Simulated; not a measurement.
# How long does r²SCAN take for CoGe8O16?

The system is a supercell of composition CoGe8O16 with a charge of +1 per cell. A run at the r²SCAN level (25 atoms, 1×1×1 shifted k mesh) needed 12 s, on 8 threads of an Intel Xeon Platinum 8259CL (Cascade Lake). Every run below took under a minute.

Cell: 25 atoms, edges of 6.347, 6.347 and 5.811 Å, angles of 90°, 9.36 Å³ per atom. Single points with forces, computed with an electronic-structure code. Settings: a 1×1×1 shifted k mesh; spin-polarised; total moment held. Each run used 8 threads of an Intel Xeon Platinum 8259CL (Cascade Lake).
- LDA (plane waves to 420 eV with PAW (an earlier set)): 6.0 s; gap 0.88 eV, largest force 0.540 eV/Å, net moment 2.00 μB
- PBE (plane waves to 550 eV with PAW (an earlier set)): 7.4 s; gap 1.10 eV, largest force 0.025 eV/Å, net moment 2.00 μB
- r²SCAN (plane waves to 500 eV with PAW (an earlier set)): 12 s; gap 1.64 eV, net moment 2.00 μB

No ratio to PBE is drawn for r²SCAN, since the runs differ in settings.

The r²SCAN run was launched with `dft run input.yaml --threads 8 --pin off --max-ram 18841MiB --backend cpu --events-out ev --progress --plain --runs-dir out`.

Times are wall-clock times, each measured once on a shared host, where other jobs can slow it. The program was a development build of December 2026, and later builds may differ in speed. With spin, its times can include a search for a lower state. Gaps lie between the cell's highest filled and lowest empty level on the k mesh. The 1×1×1 mesh is coarse, and a denser one would cost more. Some runs may not have reached the lowest state. The results hold for the settings shown, and need not be converged.
